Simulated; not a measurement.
How long does revPBE0 take for C2H7AlSi?

C2H7AlSi has 11 atoms, and is taken here with a charge of +1 and with spin multiplicity 2. A run at the revPBE0-D3(BJ)/STO-3G level (35 basis functions) took 1.6 s, on 2 threads of an Arm Neoverse V1. Every run below took under ten seconds.

Neighbour distances include: Al–Si 2.55 Å, Si–C 1.80 Å, Al–C 1.93 to 1.98 Å, C–C 1.54 Å. Single points with forces, computed with an electronic-structure code. Each one ran with 2 threads of an Arm Neoverse V1.

Method          Basis                         Energy (hartree)  Wall time  Notes
LDA             x2c-TZVPPall (244 functions)  −610.11849        9.5 s      restricted open-shell
revPBE0-D3(BJ)  STO-3G (35 functions)         −604.77293        1.6 s      unrestricted

No ratio is drawn from the two times, since the runs differ in settings.

The revPBE0-D3(BJ)/STO-3G run was launched with:
    dft run in.yaml --threads 2 --pin off --events-out ev --progress --plain --max-ram 4352MiB

Each time is the wall time of a single run on a host shared with other jobs, which makes it rough. The program was a development build of December 2026, and later builds may differ in speed. Unless noted, its times include a search for a lower state from other starts. The results hold for the settings shown, and need not be converged.
